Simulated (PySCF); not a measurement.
# C3H5O at 3 levels of theory: results, times and hardware

C3H5O (SMILES CC[C-]=O) has 9 atoms, and is taken here with a charge of −1 and with spin multiplicity 1. A run at the B3LYP-D3(BJ)/ma-def2-SVP level (97 basis functions) needed 1.3 s in PySCF, on 1 thread of an Intel Xeon 6975P-C (Granite Rapids). Every run below took under ten seconds.

Neighbour distances: C–O 1.23 Å, C–C 1.52 to 1.59 Å, C–H 1.10 to 1.11 Å. Single points, run with PySCF 2.14.0 (with in-house routines). Settings: density fitting. Hardware for each run: 1 thread of an Intel Xeon 6975P-C (Granite Rapids).

| Method | Basis | Energy (hartree) | HOMO–LUMO gap (eV) | Wall time | Notes |
| --- | --- | --- | --- | --- | --- |
| OPBE | ma-def2-TZVP (170 functions) | −192.53204 | 1.19 | 4.9 s | continuum solvent, cyclohexane |
| B3LYP-D3(BJ) | ma-def2-SVP (97 functions) | −192.38066 | 2.17 | 1.3 s |  |
| ωB97X-D3(BJ) | ma-def2-TZVP (170 functions) | −192.65064 | 5.25 | 3.8 s |  |

No ratio to OPBE/ma-def2-TZVP is drawn for B3LYP-D3(BJ)/ma-def2-SVP or ωB97X-D3(BJ)/ma-def2-TZVP, since the runs differ in settings. The highest filled level lies above zero in at least one run, where the extra charge is then held only by the finite basis.

Times are wall-clock times, each measured once on a host shared with other jobs, which makes it rough. Results belong to these settings; their convergence is not shown here.
